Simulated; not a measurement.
Timings for In20P20Cl2: PBE, HSE06 and more

The system is a slab of composition In20P20Cl2. A run at the HSE06-D3(BJ) level (42 atoms, 2×2×1 k mesh) needed 41 s, on one NVIDIA H100 GPU and 4 threads of an AMD EPYC 7R13 (Zen 3). Every run below took under a minute.

Cell: 42 atoms, edges of 8.300, 11.738 and 23.800 Å, angles of 90°. Single points, computed with an electronic-structure code. Settings: a 2×2×1 k mesh; no spin polarisation. Each run used one NVIDIA H100 GPU and 4 threads of an AMD EPYC 7R13 (Zen 3).

Method        Basis        Gap (eV)  Largest force (eV/Å)  Wall time  Notes
PBE           PAW, 420 eV  0.67      1.448                 6.5 s      also forces
RPBE          PAW, 420 eV  0.75      1.569                 3.5 s      also forces
r²SCAN        PAW, 500 eV  0.92      1.452                 9.5 s      also forces
HSE06-D3(BJ)  PAW, 420 eV  1.30      –                     41 s

No ratio to PBE is drawn for r²SCAN or HSE06-D3(BJ), since the runs differ in settings. The gap is 0.63 eV wider with HSE06-D3(BJ) than with PBE. The forces show that the atoms are well away from equilibrium.

Each time is the wall time of a single run on a shared host, where other jobs can slow it. Other jobs may have used the GPU too. The times of the program are those of a development build of December 2026. Gaps lie between the cell's highest filled and lowest empty level on the k mesh. Results belong to these settings; their convergence is not shown here.
